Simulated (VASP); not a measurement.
The cost of calculations on Cs2IBr6

The system is a crystal of composition Cs2IBr6. A run at the HSE06 level (9 atoms, 2×2×2 k mesh) finished in 6.6 min in VASP, with 1 MPI rank on an Intel Xeon. Every run below took under ten minutes.

Cell: 9 atoms, space group Fm-3m, edges of 7.788 Å, angles of 60°, 37.11 Å³ per atom. Single points with forces and stress, computed with VASP 6.6.1. Settings: no spin polarisation.

Method  Basis                       k mesh  Gap (eV)  Pressure (GPa)  Largest force (eV/Å)  Wall time  Hardware                      Notes
PBE     PAW (Br, Cs_sv, I), 500 eV  6×6×6   none      6.8             2.830                 4.9 min    1 MPI rank, AMD EPYC (Zen 5)
HSE06   PAW (Br, Cs_sv, I), 400 eV  2×2×2   none      5.6             2.524                 6.6 min    1 MPI rank, Intel Xeon        PRECFOCK = Fast; also fields on a grid

No ratio is drawn from the two times, since the runs differ in hardware and settings. The forces show that the atoms are well away from equilibrium. The time of HSE06 includes a first step with PBE, which took 48 s.

Each step of the HSE06 run was launched with:
    mpirun -np 1 vasp_std > vasp.out

Each time is the wall time of a single run on a shared host, where other jobs can slow it. The 2×2×2 mesh is coarse, and a denser one would cost more. The results hold for the settings shown, and need not be converged.
